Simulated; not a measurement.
# How long does CCSD(T) take for C3H4F?

C3H4F (SMILES [CH2-]C=CF) has 8 atoms, and is taken here with a charge of −1 and with spin multiplicity 1. A run at the CCSD(T)/def2-SVPD level (115 basis functions) finished in 19 s, on 2 threads of an Arm Neoverse N1. Every run below took under a minute.

Neighbour distances: C–F 1.43 Å, C–C 1.39 to 1.40 Å, C–H 1.09 to 1.10 Å. Single points, computed with an electronic-structure code. Each run used 2 threads of an Arm Neoverse N1.

| Method | Basis | Energy (hartree) | Correlation energy (hartree) | HOMO–LUMO gap (eV) | Wall time | Notes |
| --- | --- | --- | --- | --- | --- | --- |
| PBE0 | def2-TZVPD (187 functions) | −216.35566 | – | 3.30 | 5.4 s | also forces |
| MP2 | def2-TZVPPD (219 functions) | −216.13152 | −0.76875 | – | 6.9 s | 4 frozen orbitals |
| CCSD(T) | def2-SVPD (115 functions) | −215.80896 | −0.69139 | – | 19 s | 4 frozen orbitals |

No ratio to PBE0/def2-TZVPD is drawn for MP2/def2-TZVPPD or CCSD(T)/def2-SVPD, since the runs differ in settings. The highest filled level lies above zero in at least one run, where the extra charge is then held only by the finite basis.

Another geometry was used too. Neighbour distances: C–F 1.44 Å, C–C 1.37 to 1.38 Å, C–H 1.08 to 1.09 Å. Single point, computed with an electronic-structure code. Settings: def2-SVPD (115 functions); no search from other starts. r²SCAN-D4 took 2.9 s on 2 threads of an Arm Neoverse N1. Result: energy −216.23524 hartree.

The CCSD(T)/def2-SVPD run was launched with `dft run input.yaml --threads 2 --pin off --max-ram 4350MiB --events-out events.jsonl --progress --plain --runs-dir runs`.

Times are wall-clock times, each measured once on a host shared with other jobs, which makes it rough. The times of the program are those of a development build of December 2026. Unless noted, its times include a search for a lower state from other starts. Results belong to these settings; their convergence is not shown here.
